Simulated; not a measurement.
Timings for C5H7O: HF and r²SCAN

C5H7O (SMILES CCOc1c[cH+]1) has 13 atoms, and is taken here with a charge of +1 and with spin multiplicity 1. A run at the r²SCAN-D4/def2-SVP level (119 basis functions) needed 3.6 s, on 2 threads of an Intel Xeon. Every run below took under ten seconds.

Neighbour distances: C–O 1.24 to 1.46 Å, C–C 1.36 to 1.52 Å, C–H 1.07 to 1.09 Å. Single points, computed with an electronic-structure code. Hardware for each run: 2 threads of an Intel Xeon.

Method     Basis                     Energy (hartree)  Wall time  Notes
r²SCAN-D4  def2-SVP (119 functions)  −269.24631        3.6 s      no search from other starts
HF         STO-3G (37 functions)     −264.65530        1.0 s

No cost ratio is given, since the runs differ in settings.

The r²SCAN-D4/def2-SVP run was launched with:
    dft run input.yaml --threads 2 --pin off --max-ram 4350MiB --events-out events.jsonl --progress --plain --runs-dir runs

Times are wall-clock times, each measured once on a shared host, where other jobs can slow it. The times of the program are those of a development build of December 2026. Unless noted, its times include a search for a lower state from other starts. Results belong to these settings; their convergence is not shown here.
